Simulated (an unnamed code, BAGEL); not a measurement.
# C2H4N2S2 at 2 levels of theory: results, times and hardware

C2H4N2S2 (SMILES NC(=S)C(N)=S) has 10 atoms, and is taken here as neutral and with spin multiplicity 3, which need not be its ground state. A run at the B3LYP-D4/def2-TZVP level (222 basis functions) needed 39 s in the unnamed code, on 4 threads of an Intel Xeon at 2.5 GHz (Skylake/Cascade Lake). Every run below took under a minute.

Neighbour distances: C–S 1.66 Å, C–N 1.33 Å, C–C 1.53 Å, N–H 1.01 Å. Single point with forces, computed with the unnamed code. Settings: def2-TZVP (222 functions); unrestricted. B3LYP-D4 took 39 s on 4 threads of an Intel Xeon at 2.5 GHz (Skylake/Cascade Lake). Result: energy −984.59835 hartree.

Another geometry was used too. Neighbour distances: C–S 1.65 Å, C–N 1.32 Å, C–C 1.53 Å, N–H 1.00 to 1.02 Å. Single point, run with BAGEL 1.2.2. Settings: def2-TZVPPD (318 functions); unrestricted; density fitting with tzvpp-jkfit. HF took 47 s on 1 thread of an Intel Xeon at 2.3 GHz. Result: energy −982.03045 hartree.

The B3LYP-D4/def2-TZVP run was launched with `dft run input.yaml --threads 4 --pin off --max-ram 11264MiB --backend cpu --events-out ev --progress --plain --runs-dir out`.

Times are wall-clock times, each measured once on a shared host, where other jobs can slow it. The times of the unnamed code are those of a development build of December 2026. Unless noted, its times include a search for a lower state from other starts. The results hold for the settings shown, and need not be converged.
